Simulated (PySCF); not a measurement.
# C6H9BGeO: results and run times by method

C6H9BGeO (SMILES [GeH3][O]C1=CBC=CC=C1) has 18 atoms, and is taken here as neutral and with spin multiplicity 1. An NMR calculation at the PBE0/pcSseg-1 level (222 basis functions) needed 75 s in PySCF, on 1 thread of an Arm Neoverse N1. Every run below took under five minutes.

Neighbour distances include: Ge–O 1.81 Å, C–O 1.34 Å, C–C 1.37 to 1.44 Å, B–C 1.51 to 1.53 Å. NMR calculations, run with PySCF 2.14.0 (with in-house routines). Settings: pcSseg-1 (222 functions); density fitting. Hardware for each run: 1 thread of an Arm Neoverse N1.
- PBE0 (continuum solvent, dichloromethane): 75 s; mean C shielding 31.8 ppm, mean H shielding 24.50 ppm, HOMO–LUMO gap 5.23 eV
- ωB97X-D: 1.8 min; mean C shielding 32.4 ppm, mean H shielding 24.81 ppm, HOMO–LUMO gap 8.61 eV

No cost ratio is given, since the runs differ in settings.

Each time is the wall time of a single run on a host shared with other jobs, which makes it rough. Results belong to these settings; their convergence is not shown here.
